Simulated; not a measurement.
How long does r²SCAN take for CuPO4?

The system is a crystal of composition CuPO4. A relaxation of cell and atoms at the r²SCAN+rVV10 level (6 atoms, 6×6×6 k mesh) finished in 49 s, on 2 threads of an Arm Neoverse V1. Every run below took under five minutes.

Starting cell: 6 atoms, space group F-43m, edges of 4.967 Å, angles of 60°, 14.44 Å³ per atom. Relaxation of cell and atoms, computed with an electronic-structure code. Settings: plane waves to 500 eV with PAW; a 6×6×6 k mesh; no spin polarisation. r²SCAN+rVV10 took 49 s on 2 threads of an Arm Neoverse V1. Result: relaxed volume 14.29 Å³/atom, no gap.

Starting cell: 6 atoms, space group P1, edges of 4.900, 4.959 and 5.013 Å, angles of 60.7°, 60.8° and 59.9°, 14.50 Å³ per atom. Relaxation of cell and atoms, computed with an electronic-structure code. Further output: fields on a grid. Settings: plane waves to 420 eV with PAW; a 4×4×4 k mesh; no spin polarisation. PBEsol took 3.4 min on 2 threads of an Arm Neoverse V1. Result: relaxed volume 13.33 Å³/atom, gap 0.42 eV.

The r²SCAN+rVV10 run was launched with:
    dft run input.yaml --threads 2 --pin off --max-ram 2211MiB --backend cpu --events-out ev --progress --plain --runs-dir out

Each time is the wall time of a single run on a host shared with other jobs, which makes it rough. The times of the program are those of a development build of December 2026. Gaps are read on the k mesh, which can miss the band edges. Results belong to these settings; their convergence is not shown here.
